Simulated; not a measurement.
# Timings for Sr4NbCoO8: PBE, HSE06 and more

The system is a crystal of composition Sr4NbCoO8. A run at the HSE06 level (14 atoms, 4×4×4 k mesh) took 1.8 min, on one NVIDIA H100 GPU and 2 threads of an AMD EPYC 7R13 (Zen 3).

Cell: 14 atoms, space group Cmmm, edges of 6.900, 6.900 and 5.429 Å, angles of 90°, 90° and 133.5°, 13.39 Å³ per atom. Single points with forces, stress and bands on a path, computed with an electronic-structure code. Settings: no spin polarisation. Hardware for each run: one NVIDIA H100 GPU and 2 threads of an AMD EPYC 7R13 (Zen 3).

| Method | Basis | k mesh | Gap (eV) | Pressure (GPa) | Largest force (eV/Å) | Wall time | Notes |
| --- | --- | --- | --- | --- | --- | --- | --- |
| PBE | PAW, 420 eV | 6×6×6 | 0.85 | 3.1 | 0.253 | 5.3 s |  |
| r²SCAN | PAW, 500 eV | 6×6×6 | 1.63 | 0.0 | 0.002 | 4.2 s |  |
| HSE06 | PAW, 420 eV | 4×4×4 | 3.69 | −1.3 | 0.376 | 1.8 min | also fields on a grid |
| PBE0 | PAW, 420 eV | 4×4×4 | 4.46 | −1.3 | 0.375 | 96 s |  |

No ratio to PBE is drawn for r²SCAN, HSE06 or PBE0, since the runs differ in settings.

Starting cell: 14 atoms, space group Cmmm, edges of 6.949, 6.949 and 5.466 Å, angles of 90°, 90° and 133.5°, 13.67 Å³ per atom. Relaxation of cell and atoms, computed with an electronic-structure code. Further output: fields on a grid. Settings: plane waves to 500 eV with PAW; a 6×6×4 k mesh; no spin polarisation. r²SCAN took 40 s on one NVIDIA H100 GPU and 2 threads of an AMD EPYC 7R13 (Zen 3). Result: relaxed volume 13.39 Å³/atom, gap 1.63 eV.

Each time is the wall time of a single run on a host shared with other jobs, which makes it rough. Other jobs may have used the GPU too. The times of the program are those of a development build of December 2026. Gaps are read on the k mesh, which can miss the band edges. Results belong to these settings; their convergence is not shown here.
